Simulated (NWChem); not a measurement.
# What HF and PBE0 cost for WH2O3F2

WH2O3F2 (SMILES [O]=[W]([OH])([OH])([F])[F]) has 8 atoms, and is taken here as neutral and with spin multiplicity 1. A run at the PBE0/def2-SVP level (112 basis functions) took 29 s in NWChem, on 1 thread of an Intel Xeon 6975P-C (Granite Rapids).

Neighbour distances: W–F 1.86 to 1.88 Å, W–O 1.68 to 1.89 Å, O–H 0.96 Å. Single points with forces, run with NWChem 7.3.0. Settings: def2-SVP (112 functions); core potential. Hardware for each run: 1 thread of an Intel Xeon 6975P-C (Granite Rapids).

| Method | Energy (hartree) | HOMO–LUMO gap (eV) | Dipole (D) | Wall time |
| --- | --- | --- | --- | --- |
| HF | −490.83459 | 14.54 | 4.40 | 30 s |
| PBE0 | −493.10811 | – | – | 29 s |
| TPSSh | −493.53813 | 5.25 | 4.10 | 72 s |

No ratio to HF is drawn for PBE0 or TPSSh, since the runs differ in settings.

The PBE0 run was launched with `python run.py`.

Each time is the wall time of a single run on a host shared with other jobs, which makes it rough. The results hold for the settings shown, and need not be converged.
